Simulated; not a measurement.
# How long does CCSD(T) take for B2HCl?

B2HCl has 4 atoms, and is taken here as neutral and with spin multiplicity 1. A run at the CCSD(T)/def2-QZVPP level (214 basis functions) took 26 s, on 1 thread of an Intel Xeon at 2.8 GHz.

Neighbour distances: B–Cl 1.68 Å, B–B 1.52 Å, B–H 1.17 Å. Single points, run with an electronic-structure code.

| Method | Basis | Energy (hartree) | Correlation energy (hartree) | Wall time | Hardware | Notes |
| --- | --- | --- | --- | --- | --- | --- |
| BLYP | cc-pVDZ (51 functions) | −510.38460 | – | 23 s | 1 thread, Intel Xeon at 2.5 GHz | unrestricted |
| PBE | cc-pVDZ (51 functions) | −510.14033 | – | 25 s | 1 thread, Intel Xeon at 2.5 GHz | unrestricted |
| r²SCAN | cc-pVDZ (51 functions) | −510.35557 | – | 45 s | 1 thread, Intel Xeon at 2.5 GHz | unrestricted |
| HF | cc-pVDZ (51 functions) | −509.38429 | – | 4.6 s | 1 thread, Intel Xeon at 2.5 GHz | unrestricted |
| B3LYP | cc-pVDZ (51 functions) | −510.43594 | – | 23 s | 1 thread, Intel Xeon at 2.5 GHz | unrestricted |
| PBE0 | cc-pVDZ (51 functions) | −510.19150 | – | 25 s | 1 thread, Intel Xeon at 2.5 GHz | unrestricted |
| ωB97M-V | cc-pVDZ (51 functions) | −510.35785 | – | 37 s | 1 thread, Intel Xeon at 2.5 GHz | unrestricted |
| B2PLYP | cc-pVDZ (51 functions) | −510.20389 | – | 17 s | 1 thread, Intel Xeon at 2.5 GHz | 7 frozen orbitals; unrestricted |
| MP2 | cc-pVDZ (51 functions) | −509.64403 | −0.25974 | 13 s | 1 thread, Intel Xeon at 2.5 GHz | 7 frozen orbitals; unrestricted |
| RPA@PBE | cc-pVDZ (51 functions) | −509.82973 | −0.46579 | 28 s | 1 thread, Intel Xeon at 2.5 GHz | 7 frozen orbitals; unrestricted |
| MRCISD+Q(8,8) | cc-pVDZ (51 functions) | −509.66845 | – | 74 s | 1 thread, Intel Xeon at 2.5 GHz | frozen core |
| CCSD(T) | def2-TZVPP (118 functions) | −509.78450 | −0.41393 | 4.3 s | 1 thread, AMD EPYC 7R13 (Zen 3) | 7 frozen orbitals |
| CCSD(T) | def2-QZVPP (214 functions) | −509.82814 | −0.44275 | 26 s | 1 thread, Intel Xeon at 2.8 GHz | 7 frozen orbitals |

No ratio to PBE/cc-pVDZ is drawn for the higher levels, because of different hardware or settings or searches for a lower state. ⟨S²⟩ of the unrestricted determinant reaches 1.01, against 0.00 for a pure spin state. A busy host probably lengthened several of these runs.

The CCSD(T)/def2-QZVPP run was launched with `dft run in.yaml --threads 1 --pin off --events-out ev --progress --plain --max-ram 2393MiB`.

Each time is the wall time of a single run on a host shared with other jobs, which makes it rough. The program was a development build of December 2026, and later builds may differ in speed. Unless noted, its times include a search for a lower state from other starts. Results belong to these settings; their convergence is not shown here.
